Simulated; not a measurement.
# What PBE and CCSDT(Q) cost for GaAlNH

GaAlNH has 4 atoms, and is taken here as neutral and with spin multiplicity 1. A run at the CCSDT(Q)/cc-pVDZ level (64 basis functions) finished in 62 s, on 1 thread of an Arm Neoverse N1. Every run below took under five minutes.

Neighbour distances: Ga–Al 2.50 Å, Ga–N 1.75 Å, N–H 1.02 Å. Single points, run with an electronic-structure code. Each run used 1 thread of an Arm Neoverse N1.

| Method | Basis | Energy (hartree) | Correlation energy (hartree) | Wall time | Notes |
| --- | --- | --- | --- | --- | --- |
| BLYP | cc-pVDZ (64 functions) | −2222.60540 | – | 12 s | unrestricted |
| PBE | cc-pVDZ (64 functions) | −2222.04835 | – | 12 s | unrestricted |
| r²SCAN | cc-pVDZ (64 functions) | −2222.45702 | – | 63 s | unrestricted |
| HF | cc-pVDZ (64 functions) | −2220.09266 | – | 27 s | unrestricted |
| B3LYP | cc-pVDZ (64 functions) | −2222.60244 | – | 9.0 s | unrestricted |
| PBE0 | cc-pVDZ (64 functions) | −2222.09702 | – | 13 s | unrestricted |
| ωB97M-V | cc-pVDZ (64 functions) | −2222.39415 | – | 33 s | unrestricted |
| B2PLYP | cc-pVDZ (64 functions) | −2221.93953 | – | 24 s | 20 frozen orbitals; unrestricted |
| MP2 | def2-mTZVP (80 functions) | −2220.40976 | −0.29305 | 5.5 s | 20 frozen orbitals; also forces |
| RPA@PBE | cc-pVDZ (64 functions) | −2220.51567 | −0.48960 | 19 s | 20 frozen orbitals; unrestricted |
| MRCISD+Q(8,8) | cc-pVDZ (64 functions) | −2220.39798 | – | 36 s | frozen core |
| CCSD(T) | cc-pVDZ (64 functions) | −2220.39958 | −0.32764 | 7.0 s | 20 frozen orbitals |
| CCSDT(Q) | cc-pVDZ (64 functions) | −2220.40383 | −0.33188 | 62 s | 20 frozen orbitals |

At the same numerical settings on the same kind of machine, CCSD(T)/cc-pVDZ took about 0.20 times as long as MRCISD+Q(8,8)/cc-pVDZ, and CCSDT(Q)/cc-pVDZ about 1.7 times. A ratio under one can come from fewer iterations or a quieter host. ⟨S²⟩ of the unrestricted determinant reaches 1.10, against 0.00 for a pure spin state. CCSDT(Q)/cc-pVDZ lies 4.25 millihartree below CCSD(T)/cc-pVDZ. The T1 diagnostic reaches 0.049, so coupled cluster is less dependable here than usual.

The CCSDT(Q)/cc-pVDZ run was launched with `dft run in.yaml --threads 1 --pin off --events-out ev --progress --plain --max-ram 2393MiB`.

Each time is the wall time of a single run on a host shared with other jobs, which makes it rough. The program was a development build of December 2026, and later builds may differ in speed. Unless noted, its times include a search for a lower state from other starts. Results belong to these settings; their convergence is not shown here.
